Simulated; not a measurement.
# What PBE and r²SCAN cost for TiZnCl4

The system is a crystal of composition TiZnCl4. A run at the r²SCAN level (6 atoms, 6×10×6 k mesh) took 3.2 min, on 1 thread of an Intel Xeon 6975P-C (Granite Rapids).

Cell: 6 atoms, space group P2/m, edges of 6.677, 3.543 and 6.491 Å, angles of 90°, 90.6° and 90°, 25.59 Å³ per atom. Single points with forces, stress and populations, computed with an electronic-structure code. Settings: a 6×10×6 k mesh; spin-polarised. Each run used 1 thread of an Intel Xeon 6975P-C (Granite Rapids).
- PBE (plane waves to 420 eV with PAW; also bands on a path, DOS, Bader charges and fields on a grid): 3.4 min; no gap, pressure 0.0 GPa, largest force 0.009 eV/Å, net moment 2.00 μB
- r²SCAN (plane waves to 500 eV with PAW): 3.2 min; gap 0.46 eV, pressure −0.6 GPa, largest force 0.378 eV/Å, net moment 2.00 μB

No ratio is drawn from the two times, since the runs differ in settings.

The r²SCAN run was launched with `dft run input.yaml --threads 1 --pin off --max-ram 2560MiB --backend cpu --events-out ev --progress --plain --runs-dir out`.

Each time is the wall time of a single run on a shared host, where other jobs can slow it. The times of the program are those of a development build of December 2026. With spin, its times can include a search for a lower state. Gaps are read on the k mesh, which can miss the band edges. Some runs may not have reached the lowest state. The results hold for the settings shown, and need not be converged.
